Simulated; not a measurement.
# C2H7AlOSi: results and run times by method

C2H7AlOSi (SMILES C=C[O][AlH][SiH3]) has 12 atoms, and is taken here as neutral and with spin multiplicity 1. A geometry optimisation at the CAM-B3LYP-D4/def2-SVP level (113 basis functions) finished in 38 s, on 2 threads of an Intel Xeon Platinum 8488C (Sapphire Rapids). Every run below took under a minute.

Neighbour distances at the start include: Al–Si 2.36 Å, Al–O 1.95 Å, C–O 1.38 Å, C–C 1.27 Å. Geometry optimisations, computed with an electronic-structure code.

| Method | Basis | Energy (hartree) | Dipole (D) | Wall time | Hardware |
| --- | --- | --- | --- | --- | --- |
| B3LYP-D4 | STO-3G (40 functions) | −679.33784 | 1.14 | 57 s | 1 thread, Intel Xeon at 2.5 GHz (Skylake/Cascade Lake) |
| CAM-B3LYP-D4 | def2-SVP (113 functions) | −687.23063 | 0.73 | 38 s | 2 threads, Intel Xeon Platinum 8488C (Sapphire Rapids) |

No cost ratio is given, since the runs differ in hardware and settings.

The CAM-B3LYP-D4/def2-SVP run was launched with `dft run input.yaml --threads 2 --pin off --max-ram 3072MiB --backend cpu --events-out ev --progress --plain --runs-dir out`.

Times are wall-clock times, each measured once on a shared host, where other jobs can slow it. The times of the program are those of a development build of December 2026. Unless noted, its times include a search for a lower state from other starts. Results belong to these settings; their convergence is not shown here.
